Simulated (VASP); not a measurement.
# Timings for Si: PBE and HSE06

The system is a periodic cell of composition Si with a charge of +2 per cell. A run at the HSE06 level (15 atoms, 1×1×1 k mesh) finished in 60 s in VASP, with 1 MPI rank on an Intel Xeon Platinum 8259CL (Cascade Lake). Every run below took under five minutes.

Cell: 15 atoms, space group P1, edges of 10.860, 5.430 and 5.430 Å, angles of 90°, 21.35 Å³ per atom. Single points with forces and stress, computed with VASP 6.6.1. Settings: a 1×1×1 k mesh; no spin polarisation. Hardware for each run: 1 MPI rank on an Intel Xeon Platinum 8259CL (Cascade Lake).

| Method | Basis | Largest force (eV/Å) | Wall time | Notes |
| --- | --- | --- | --- | --- |
| PBE | PAW (Si), 500 eV | 1.974 | 27 s |  |
| HSE06 | PAW (Si), 400 eV | 2.248 | 60 s | PRECFOCK = Fast |

No ratio is drawn from the two times, since the runs differ in settings. The forces show that the atoms are well away from equilibrium. The time of HSE06 includes a first step with PBE, which took 20 s.

Each step of the HSE06 run was launched with `mpirun -np 1 vasp_gam > vasp.out`.

Times are wall-clock times, each measured once on a shared host, where other jobs can slow it. The 1×1×1 mesh is coarse, and a denser one would cost more. The results hold for the settings shown, and need not be converged.
